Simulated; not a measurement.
# What HF and r²SCAN cost for CH2OSSb

CH2OSSb (SMILES [CH2]1[S+]2[O][Sb]12) has 6 atoms, and is taken here with a charge of +1 and with spin multiplicity 1. A run at the r²SCAN-D4/def2-SVP level (82 basis functions) needed 2.5 s, on 2 threads of an Intel Xeon at 2.5 GHz (Skylake/Cascade Lake). Every run below took under ten seconds.

Neighbour distances include: Sb–S 2.92 Å, Sb–O 2.02 Å, C–Sb 2.23 Å, S–O 1.58 Å. Single points, computed with an electronic-structure code. Each run used 2 threads of an Intel Xeon at 2.5 GHz (Skylake/Cascade Lake).

| Method | Basis | Energy (hartree) | HOMO–LUMO gap (eV) | Wall time | Notes |
| --- | --- | --- | --- | --- | --- |
| r²SCAN-D4 | def2-SVP (82 functions) | −752.42865 | 1.25 | 2.5 s | no search from other starts; core potential |
| HF | STO-3G (48 functions) | −6756.70950 | – | 1.3 s |  |

No ratio is drawn from the two times, since the runs differ in settings.

The r²SCAN-D4/def2-SVP run was launched with `dft run input.yaml --threads 2 --pin off --max-ram 4350MiB --events-out events.jsonl --progress --plain --runs-dir runs`.

Each time is the wall time of a single run on a host shared with other jobs, which makes it rough. The program was a development build of December 2026, and later builds may differ in speed. Unless noted, its times include a search for a lower state from other starts. The results hold for the settings shown, and need not be converged.
